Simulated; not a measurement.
# How long does RPA@HF take for Si2H6Te?

Si2H6Te has 9 atoms, and is taken here with a charge of +1 and with spin multiplicity 2. A run at the RPA@HF/def2-mTZVPP level (120 basis functions) finished in 3.9 s, on 2 threads of an Arm Neoverse V1.

Neighbour distances: Si–Te 2.50 Å, Si–Si 2.34 Å, Te–H 1.66 Å, Si–H 1.49 Å. Single point, computed with an electronic-structure code. Settings: def2-mTZVPP (120 functions); unrestricted; core potential. RPA@HF (14 frozen orbitals) took 3.9 s on 2 threads of an Arm Neoverse V1. Result: energy −848.54873 hartree, correlation energy −0.45297 hartree.

Another geometry was used too. Neighbour distances: Si–Te 2.54 Å, Si–Si 2.38 Å, Te–H 1.62 Å, Si–H 1.42 to 1.59 Å. No bond of normal length joins Si2H5Te and H, which come within 1.78 Å. The geometry need not be a minimum. Single point with forces, run with an electronic-structure code. Settings: STO-3G (51 functions); unrestricted. r²SCAN took 4.9 s on 2 threads of an Arm Neoverse V1. Result: energy −7124.98723 hartree.

The RPA@HF/def2-mTZVPP run was launched with `dft run in.yaml --threads 2 --pin off --events-out ev --progress --plain --max-ram 4352MiB`.

Times are wall-clock times, each measured once on a host shared with other jobs, which makes it rough. The program was a development build of December 2026, and later builds may differ in speed. Unless noted, its times include a search for a lower state from other starts. The results hold for the settings shown, and need not be converged.
